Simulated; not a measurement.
# C8H14O2 at 11 levels of theory: results, times and hardware

C8H14O2 (SMILES CC(=O)C(C(C)=O)C(C)C) has 24 atoms, and is taken here as neutral and with spin multiplicity 1. A run at the CCSD(T)/def2-TZVPP level (506 basis functions) needed 74 s, on one NVIDIA H100 GPU and 4 threads of an AMD EPYC 7R13 (Zen 3). Every run below took under five minutes.

Neighbour distances: C–O 1.20 Å, C–C 1.50 to 1.53 Å, C–H 1.09 to 1.10 Å. Single points, computed with an electronic-structure code. Each one ran with one NVIDIA H100 GPU and 4 threads of an AMD EPYC 7R13 (Zen 3).

| Method | Basis | Energy (hartree) | Correlation energy (hartree) | HOMO–LUMO gap (eV) | Dipole (D) | Wall time | Notes |
| --- | --- | --- | --- | --- | --- | --- | --- |
| BLYP-D4 | def2-TZVPP (506 functions) | −463.76660 | – | 3.39 | – | 3.2 s |  |
| revPBE-D4 | def2-TZVPP (506 functions) | −463.83700 | – | 3.38 | – | 4.0 s |  |
| B97M-V | def2-TZVPP (506 functions) | −463.88598 | – | 4.10 | – | 6.0 s |  |
| r²SCAN-D4 | def2-TZVPP (506 functions) | −463.65534 | – | 3.81 | 4.63 | 4.8 s | also forces |
| HSE06-D4 | def2-TZVPP (506 functions) | −463.35914 | – | 5.16 | – | 3.0 s |  |
| PBE0-D4 | def2-TZVPP (506 functions) | −463.38647 | – | 5.95 | – | 6.0 s |  |
| ωB97X-V | def2-TZVPP (506 functions) | −463.78185 | – | 10.69 | – | 3.6 s |  |
| B2PLYP | def2-TZVPP (506 functions) | −463.52173 | – | – | – | 3.0 s | 10 frozen orbitals |
| MP2 | def2-QZVPP (990 functions) | −462.96257 | −1.93867 | – | – | 11 s | 10 frozen orbitals |
| RPA@PBE | def2-TZVPP (506 functions) | −463.83273 | −2.93847 | – | – | 3.5 s | 10 frozen orbitals |
| CCSD(T) | def2-TZVPP (506 functions) | −462.96840 | −1.96531 | – | – | 74 s | 10 frozen orbitals |

No ratio to BLYP-D4/def2-TZVPP is drawn for the higher levels, because of different settings or a GPU on a shared host.

The CCSD(T)/def2-TZVPP run was launched with `dft run in.yaml --threads 4 --pin off --events-out ev --progress --plain --max-ram 63488MiB --backend cuda --devices 0, --max-vram 37GiB`.

Each time is the wall time of a single run on a host shared with other jobs, which makes it rough. Other jobs may have used the GPU too. The times of the program are those of a development build of December 2026. Unless noted, its times include a search for a lower state from other starts. Results belong to these settings; their convergence is not shown here.
